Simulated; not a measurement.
C3H5NO3Si at 3 levels of theory: results, times and hardware

C3H5NO3Si (SMILES O[SiH2]Oc1cnco1) has 13 atoms, and is taken here as neutral and with spin multiplicity 1. A run at the CCSD(T)/def2-SVP level (141 basis functions) needed 42 s, on 2 threads of an Intel Xeon at 2.7 GHz. Every run below took under a minute.

Neighbour distances include: Si–O 1.66 to 1.72 Å, C–O 1.33 to 1.38 Å, C–N 1.30 to 1.39 Å, C–C 1.38 Å. Single points, run with an electronic-structure code. Each one ran with 2 threads of an Intel Xeon at 2.7 GHz.

Method   Basis                       Energy (hartree)  Correlation energy (hartree)  Wall time  Notes
MP2      def2-TZVPP (329 functions)  −686.20990        −1.49039                      18 s       12 frozen orbitals
CCSD(T)  def2-SVP (141 functions)    −685.40845        −1.27158                      42 s       12 frozen orbitals

No ratio is drawn from the two times, since the runs differ in settings.

Another geometry was used too. Neighbour distances include: Si–O 1.62 to 1.66 Å, C–O 1.31 to 1.36 Å, C–N 1.28 to 1.37 Å, C–C 1.36 Å. Single point, computed with an electronic-structure code. Settings: def2-SVP (141 functions); no search from other starts. r²SCAN-D4 took 2.5 s on 2 threads of an Intel Xeon at 2.7 GHz. Result: energy −686.67363 hartree.

The CCSD(T)/def2-SVP run was launched with:
    dft run input.yaml --threads 2 --pin off --max-ram 5220MiB --events-out events.jsonl --progress --plain --runs-dir runs

Times are wall-clock times, each measured once on a shared host, where other jobs can slow it. The program was a development build of December 2026, and later builds may differ in speed. Unless noted, its times include a search for a lower state from other starts. The results hold for the settings shown, and need not be converged.
